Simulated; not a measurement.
# What PBE and CCSD(T) cost for MgAlH2O

MgAlH2O has 5 atoms, and is taken here as neutral and with spin multiplicity 2. A run at the CCSD(T)/def2-TZVPP level (133 basis functions) needed 53 s, on 2 threads of an Intel Xeon Platinum 8488C (Sapphire Rapids). Every run below took under a minute.

Neighbour distances: Mg–Al 2.72 Å, Mg–O 1.77 Å, Al–H 1.61 Å, O–H 0.95 Å. Single points, run with an electronic-structure code. Settings: def2-TZVPP (133 functions); unrestricted. Hardware for each run: 2 threads of an Intel Xeon Platinum 8488C (Sapphire Rapids).
- PBE-D4: 4.9 s; energy −518.62776 hartree
- r²SCAN-D4: 8.0 s; energy −518.87530 hartree
- B3LYP-D4: 3.1 s; energy −519.01850 hartree
- PBE0-D4: 3.4 s; energy −518.66742 hartree
- ωB97M-V: 11 s; energy −518.90705 hartree
- CCSD(T) (7 frozen orbitals): 53 s; energy −518.14016 hartree, correlation energy −0.53794 hartree

No ratio to PBE-D4 is drawn for the higher levels, because of different settings or searches for a lower state.

The CCSD(T) run was launched with `dft run in.yaml --threads 2 --pin off --events-out ev --progress --plain --max-ram 4352MiB`.

Times are wall-clock times, each measured once on a host shared with other jobs, which makes it rough. The program was a development build of December 2026, and later builds may differ in speed. Unless noted, its times include a search for a lower state from other starts. Results belong to these settings; their convergence is not shown here.
